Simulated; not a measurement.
# The cost of calculations on C2H3InO

C2H3InO has 7 atoms, and is taken here as neutral and with spin multiplicity 1. A run at the r²SCAN-D4/def2-SVP level (83 basis functions) finished in 2.2 s, on 2 threads of an Intel Xeon at 2.5 GHz (Skylake/Cascade Lake). Every run below took under ten seconds.

Neighbour distances: In–O 1.94 Å, C–C 1.20 Å, O–H 0.95 Å, C–H 1.05 Å. No bond of normal length joins C2H2 and InHO, which come within 3.44 Å. Single points, run with an electronic-structure code. Each run used 2 threads of an Intel Xeon at 2.5 GHz (Skylake/Cascade Lake).
- r²SCAN-D4 (def2-SVP, 83 functions; no search from other starts; core potential): 2.2 s; energy −343.17151 hartree
- HF (STO-3G, 45 functions): 1.2 s; energy −5833.10712 hartree

No cost ratio is given, since the runs differ in settings.

The r²SCAN-D4/def2-SVP run was launched with `dft run input.yaml --threads 2 --pin off --max-ram 4350MiB --events-out events.jsonl --progress --plain --runs-dir runs`.

Each time is the wall time of a single run on a shared host, where other jobs can slow it. The program was a development build of December 2026, and later builds may differ in speed. Unless noted, its times include a search for a lower state from other starts. The results hold for the settings shown, and need not be converged.
